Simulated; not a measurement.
# What r²SCAN and PBE0 cost for C5H7NO

C5H7NO (SMILES NC1=CC(O)=CC1) has 14 atoms, and is taken here as neutral and with spin multiplicity 3, which need not be its ground state. A run at the PBE0/def2-SVPD level (199 basis functions) took 31 s, on 2 threads of an Intel Xeon at 2.5 GHz (Skylake/Cascade Lake).

Neighbour distances include: C–O 1.35 Å, C–N 1.38 Å, C–C 1.36 to 1.52 Å, O–H 0.97 Å. Single point, computed with an electronic-structure code. Settings: def2-SVPD (199 functions); unrestricted. PBE0 took 31 s on 2 threads of an Intel Xeon at 2.5 GHz (Skylake/Cascade Lake). Result: energy −323.99672 hartree.

Another geometry was used too. Neighbour distances include: C–O 1.36 Å, C–N 1.38 Å, C–C 1.34 to 1.50 Å, O–H 0.96 Å. Single point, run with an electronic-structure code. Settings: def2-SVP (133 functions); unrestricted; no search from other starts. r²SCAN-D4 took 11 s on 2 threads of an Intel Xeon at 2.5 GHz (Skylake/Cascade Lake). Result: energy −324.15936 hartree.

The PBE0/def2-SVPD run was launched with `dft run input.yaml --threads 2 --pin off --max-ram 5220MiB --events-out events.jsonl --progress --plain --runs-dir runs`.

Each time is the wall time of a single run on a shared host, where other jobs can slow it. The times of the program are those of a development build of December 2026. Unless noted, its times include a search for a lower state from other starts. Results belong to these settings; their convergence is not shown here.
